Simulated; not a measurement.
# Timings for SiN3H7: wPBEh and PBE0

SiN3H7 has 11 atoms, and is taken here with a charge of −1 and with spin multiplicity 2. A run at the PBE0/def2-TZVPD level (217 basis functions) finished in 14 s, on 2 threads of an Arm Neoverse V1.

Neighbour distances: Si–N 1.72 to 1.73 Å, Si–H 1.50 Å, N–H 1.01 Å. Single point, computed with an electronic-structure code. Settings: def2-TZVPD (217 functions); unrestricted; no search from other starts. PBE0 took 14 s on 2 threads of an Arm Neoverse V1. Result: energy −457.79047 hartree.

Another geometry was used too. Neighbour distances: Si–N 1.71 to 1.72 Å, Si–H 1.49 Å, N–H 1.01 Å. Single point with forces, run with an electronic-structure code. Settings: def2-mTZVP (100 functions); restricted open-shell; no search from other starts. wPBEh took 1.7 s on 4 threads of an Arm Neoverse V1. Result: energy −457.73231 hartree.

The PBE0/def2-TZVPD run was launched with `dft run input.yaml --threads 2 --pin off --max-ram 5220MiB --events-out events.jsonl --progress --plain --runs-dir runs`.

Each time is the wall time of a single run on a host shared with other jobs, which makes it rough. The times of the program are those of a development build of December 2026. The results hold for the settings shown, and need not be converged.
